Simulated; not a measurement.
# Timings for Al47HO71: PBEsol and HSE06

The system is a supercell of composition Al47HO71 with a charge of −2 per cell. A run at the HSE06 level (119 atoms, 1×1×1 shifted k mesh) finished in 23 s, on one NVIDIA GB200 GPU and 8 threads of an Arm Neoverse V2.

Cell: 119 atoms, edges of 9.548, 9.548 and 13.014 Å, angles of 90°, 90° and 120°, 8.63 Å³ per atom. Single point with forces, populations and analysis of states, computed with an electronic-structure code. Settings: plane waves to 420 eV with PAW; a 1×1×1 shifted k mesh; no spin polarisation; symmetry off. HSE06 took 23 s on one NVIDIA GB200 GPU and 8 threads of an Arm Neoverse V2. Result: gap 8.00 eV, largest force 0.255 eV/Å.

Starting cell: 119 atoms, edges of 9.548, 9.548 and 13.014 Å, angles of 90°, 90° and 120°, 8.63 Å³ per atom. Its atoms' positions may differ from those above. Relaxation of the atoms, computed with an electronic-structure code. Further output: populations. Settings: plane waves to 420 eV with PAW; a 1×1×1 shifted k mesh; no spin polarisation; symmetry off. PBEsol took 8.1 s on one NVIDIA GB200 GPU and 8 threads of an Arm Neoverse V2. Result: gap 6.02 eV.

The HSE06 run was launched with `dft run in.yaml --threads 8 --pin off --max-ram 118750MiB --runs-dir r --events-out ev --progress --plain --backend cuda --devices 0, --max-vram 170GiB`.

Each time is the wall time of a single run on a host shared with other jobs, which makes it rough. Other jobs may have used the GPU too. The times of the program are those of a development build of December 2026. Gaps lie between the cell's highest filled and lowest empty level on the k mesh. The 1×1×1 mesh is coarse, and a denser one would cost more. The results hold for the settings shown, and need not be converged.
